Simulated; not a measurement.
# AgH2O: results and run times by method

AgH2O (SMILES O.[Ag+]) has 4 atoms, and is taken here with a charge of +1 and with spin multiplicity 1. A run at the CCSD(T)/def2-TZVPPD level (130 basis functions) needed 8.5 s, on 2 threads of an Arm Neoverse V1. Every run below took under ten seconds.

Neighbour distances: O–H 0.96 Å. No bond of normal length joins Ag and H2O, which come within 2.77 Å. Single points, run with an electronic-structure code. Settings: def2-TZVPPD (130 functions); core potential. Each one ran with 2 threads of an Arm Neoverse V1.

| Method | Energy (hartree) | Correlation energy (hartree) | HOMO–LUMO gap (eV) | Wall time | Notes |
| --- | --- | --- | --- | --- | --- |
| PBE-D4 | −223.11140 | – | – | 1.0 s |  |
| r²SCAN-D4 | −223.19099 | – | – | 2.1 s |  |
| B3LYP-D4 | −223.24436 | – | – | 1.5 s |  |
| PBE0-D4 | −223.10389 | – | 5.28 | 1.2 s |  |
| ωB97M-V | −223.10229 | – | – | 4.6 s |  |
| CCSD(T) | −222.86247 | −0.88468 | – | 8.5 s | 1 frozen orbital |

On like hardware and at like settings, r²SCAN-D4 took about 2.1 times as long as PBE-D4, ωB97M-V about 4.6 times and CCSD(T) about 8.5 times.

The CCSD(T) run was launched with `dft run in.yaml --threads 2 --pin off --events-out ev --progress --plain --max-ram 5222MiB`.

Each time is the wall time of a single run on a host shared with other jobs, which makes it rough. The program was a development build of December 2026, and later builds may differ in speed. Unless noted, its times include a search for a lower state from other starts. The results hold for the settings shown, and need not be converged.
